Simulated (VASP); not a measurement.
# How long does HSE06 take for Si7C8?

The system is a periodic cell of composition Si7C8. A run at the HSE06 level (15 atoms, 1×1×1 k mesh) took 64 s in VASP, with 1 MPI rank on an Intel Xeon Platinum 8259CL (Cascade Lake). Every run below took under five minutes.

Cell: 15 atoms, space group P1, edges of 8.720, 4.360 and 4.360 Å, angles of 90°, 11.05 Å³ per atom. Single points with forces and stress, computed with VASP 6.6.1. Settings: a 1×1×1 k mesh; no spin polarisation. Each run used 1 MPI rank on an Intel Xeon Platinum 8259CL (Cascade Lake).

| Method | Basis | Pressure (GPa) | Largest force (eV/Å) | Wall time | Notes |
| --- | --- | --- | --- | --- | --- |
| PBE | PAW (C, Si), 600 eV | 5.3 | 4.770 | 41 s | also fields on a grid |
| HSE06 | PAW (C, Si), 520 eV | 0.4 | 4.833 | 64 s | PRECFOCK = Fast |

No ratio is drawn from the two times, since the runs differ in settings. The forces show that the atoms are well away from equilibrium. The time of HSE06 includes a first step with PBE, which took 22 s.

Each step of the HSE06 run was launched with `mpirun -np 1 vasp_gam > vasp.out`.

Times are wall-clock times, each measured once on a shared host, where other jobs can slow it. The 1×1×1 mesh is coarse, and a denser one would cost more. Results belong to these settings; their convergence is not shown here.
